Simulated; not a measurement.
# The cost of calculations on Ga2Al

Ga2Al has 3 atoms, and is taken here with a charge of −1 and with spin multiplicity 3, which need not be its ground state. A run at the CCSD(T)/def2-TZVPPD level (156 basis functions) needed 56 s, on 4 threads of an Arm Neoverse V1, building on an earlier run.

Neighbour distances: Ga–Ga 2.79 Å, Ga–Al 2.52 Å. Single points, run with an electronic-structure code. Settings: unrestricted; no search from other starts; started from an earlier run. Each one ran with 4 threads of an Arm Neoverse V1.

| Method | Basis | Energy (hartree) | Correlation energy (hartree) | Wall time | Notes |
| --- | --- | --- | --- | --- | --- |
| BLYP-D4 | def2-TZVPD (151 functions) | −4092.32008 | – | 6.0 s |  |
| PBE-D4 | def2-TZVPD (151 functions) | −4091.45589 | – | 3.1 s |  |
| r²SCAN-D4 | def2-TZVPD (151 functions) | −4092.11016 | – | 35 s |  |
| HF | def2-TZVPD (151 functions) | −4088.41282 | – | 20 s |  |
| PBE0-D4 | def2-TZVPD (151 functions) | −4091.54198 | – | 11 s |  |
| r²SCAN0-D4 | def2-TZVPD (151 functions) | −4092.04920 | – | 41 s |  |
| ωB97M-V | def2-TZVPD (151 functions) | −4091.92188 | – | 38 s |  |
| MP2 | def2-TZVPD (151 functions) | −4088.87884 | −0.46602 | 20 s | 23 frozen orbitals |
| RPA@PBE | def2-TZVPD (151 functions) | −4089.12512 | −0.78376 | 4.0 s | 23 frozen orbitals |
| CCSD(T) | def2-TZVPPD (156 functions) | −4088.92342 | −0.51050 | 56 s | 23 frozen orbitals |

No ratio to PBE-D4/def2-TZVPD is drawn for the higher levels, because of different settings or a start from an earlier run. The highest filled level lies above zero in at least one run, where the extra charge is then held only by the finite basis. ⟨S²⟩ of the unrestricted determinant reaches 2.98, against 2.00 for a pure spin state. The T1 diagnostic reaches 0.057, so coupled cluster is less dependable here than usual.

The CCSD(T)/def2-TZVPPD run was launched with `dft run in.yaml --threads 4 --pin off --events-out ev --progress --plain --max-ram 3916MiB`.

Each time is the wall time of a single run on a shared host, where other jobs can slow it. The program was a development build of December 2026, and later builds may differ in speed. The results hold for the settings shown, and need not be converged.
